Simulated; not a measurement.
# Timings for CuSiPH4: r²SCAN, CCSD(T) and more

CuSiPH4 (SMILES P[SiH+][CuH-]) has 7 atoms, and is taken here as neutral and with spin multiplicity 1. A run at the CCSD(T)/def2-TZVP level (143 basis functions) needed 2.7 min, on 1 thread of an AMD EPYC (Zen 3). Every run below took under five minutes.

Neighbour distances include: Cu–Si 2.27 Å, Si–P 2.28 Å, Cu–H 1.55 Å, P–H 1.39 Å. Single points, computed with an electronic-structure code. Hardware for each run: 1 thread of an AMD EPYC (Zen 3).

| Method | Basis | Energy (hartree) | Wall time | Notes |
| --- | --- | --- | --- | --- |
| r²SCAN-D4 | def2-SVP (87 functions) | −2273.20766 | 8.7 s | no search from other starts |
| HF | STO-3G (40 functions) | −2245.10820 | 11 s |  |

No cost ratio is given, since the runs differ in settings. A busy host probably lengthened the run of HF/STO-3G.

Another geometry was used too. Neighbour distances include: Cu–Si 2.10 Å, Si–P 2.25 Å, Cu–H 1.50 Å, P–H 1.42 Å. Single point, run with an electronic-structure code. Settings: def2-TZVP (143 functions). CCSD(T) (15 frozen orbitals) took 2.7 min on 1 thread of an AMD EPYC (Zen 3). Result: energy −2271.81834 hartree, correlation energy −0.96083 hartree.

The CCSD(T)/def2-TZVP run was launched with `dft run input.yaml --threads 1 --pin off --max-ram 2610MiB --events-out events.jsonl --progress --plain --runs-dir runs`.

Times are wall-clock times, each measured once on a host shared with other jobs, which makes it rough. The times of the program are those of a development build of December 2026. Unless noted, its times include a search for a lower state from other starts. The results hold for the settings shown, and need not be converged.
